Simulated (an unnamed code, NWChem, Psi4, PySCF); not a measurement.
# How long does CCSD(T) take for BH3Se?

BH3Se has 5 atoms, and is taken here as neutral and with spin multiplicity 1. A run at the CCSD(T)/pcseg-1 level (56 basis functions) needed 3.6 s in the unnamed code, on 1 thread of an Intel Xeon at 2.5 GHz (Skylake/Cascade Lake).

Neighbour distances: B–Se 1.90 Å, Se–H 1.47 Å, B–H 1.19 Å. Single points, computed with the unnamed code. Settings: pcseg-1 (56 functions). Each run used 1 thread of an Intel Xeon at 2.5 GHz (Skylake/Cascade Lake).

| Method | Energy (hartree) | Correlation energy (hartree) | Wall time | Notes |
| --- | --- | --- | --- | --- |
| PBE-D4 | −2427.52597 | – | 1.6 s |  |
| PBEsol | −2425.76758 | – | 1.8 s |  |
| B97M-V | −2427.47989 | – | 6.3 s |  |
| HF | −2425.96040 | – | 1.7 s |  |
| B3LYP | −2427.97562 | – | 3.0 s |  |
| HSE06-D3(BJ)-ATM | −2427.60245 | – | 3.9 s |  |
| ωB97M-V | −2427.75504 | – | 8.1 s |  |
| B2PLYP | −2427.45078 | – | 3.6 s | 10 frozen orbitals |
| MP2 | −2426.17081 | −0.21042 | 1.8 s | 10 frozen orbitals |
| RPA@PBE | −2426.32322 | −0.38424 | 2.8 s | 10 frozen orbitals |
| CCSD(T) | −2426.20642 | −0.24602 | 3.6 s | 10 frozen orbitals |

On like hardware and at like settings, B97M-V took about 4.0 times as long as PBE-D4, ωB97M-V about 5.2 times and B2PLYP about 2.3 times. No ratio to PBE-D4 is drawn for the other higher levels, because of different settings or possibly different loads on the hosts. MP2 gives 86 % of the correlation energy of CCSD(T). A busy host probably lengthened the run of HSE06-D3(BJ)-ATM.

The geometry is the same as above. Single point, run with PySCF 2.14.0. Settings: def2-TZVP (97 functions). G₀W₀@B3LYP result: HOMO–LUMO gap 10.41 eV.

The GW gap is that between quasiparticle levels.

The geometry is the same as above. Single points, run with Psi4 1.11.

| Method | Basis | Energy (hartree) | Correlation energy (hartree) | HOMO–LUMO gap (eV) | Dipole (D) | Notes |
| --- | --- | --- | --- | --- | --- | --- |
| BP86 | cc-pVDZ (56 functions) | −2428.44861 | – | 4.55 | 0.81 | also forces |
| HF | def2-TZVP (97 functions) | −2426.28864 | – | 12.11 | 0.70 |  |
| B3LYP | def2-TZVP (97 functions) | −2428.26155 | – | 6.03 | 0.67 | also forces |
| MP3 | pcseg-1 (56 functions) | −2426.19496 | −0.23456 | – | – | 10 frozen orbitals; unrestricted |

No ratio to BP86/cc-pVDZ is drawn for B3LYP/def2-TZVP or MP3/pcseg-1, since the runs differ in hardware and settings.

The geometry is the same as above. Single points, run with NWChem 7.3.0.

| Method | Basis | Energy (hartree) | Correlation energy (hartree) | Dipole (D) | Notes |
| --- | --- | --- | --- | --- | --- |
| SVWN5 | def2-SVP (61 functions) | −2424.16259 | – | 0.93 |  |
| r²SCAN-D3(BJ) | 6-31G* | −2427.86494 | – | – |  |
| B3LYP-D3(0) | STO-3G | −2401.21677 | – | – |  |
| MP2 | def2-SVP (61 functions) | −2426.29132 | −0.32748 | – | 10 frozen orbitals |

No ratio to SVWN5/def2-SVP is drawn for r²SCAN-D3(BJ)/6-31G*, B3LYP-D3(0)/STO-3G or MP2/def2-SVP, since the runs differ in hardware and settings.

The CCSD(T)/pcseg-1 run was launched with `dft run in.yaml --threads 1 --pin off --max-ram 2610MiB --events-out events.jsonl --progress --plain --runs-dir runs`.

Each time is the wall time of a single run on a shared host, where other jobs can slow it. The times of the unnamed code are those of a development build of December 2026. Unless noted, its times include a search for a lower state from other starts. Results belong to these settings; their convergence is not shown here.
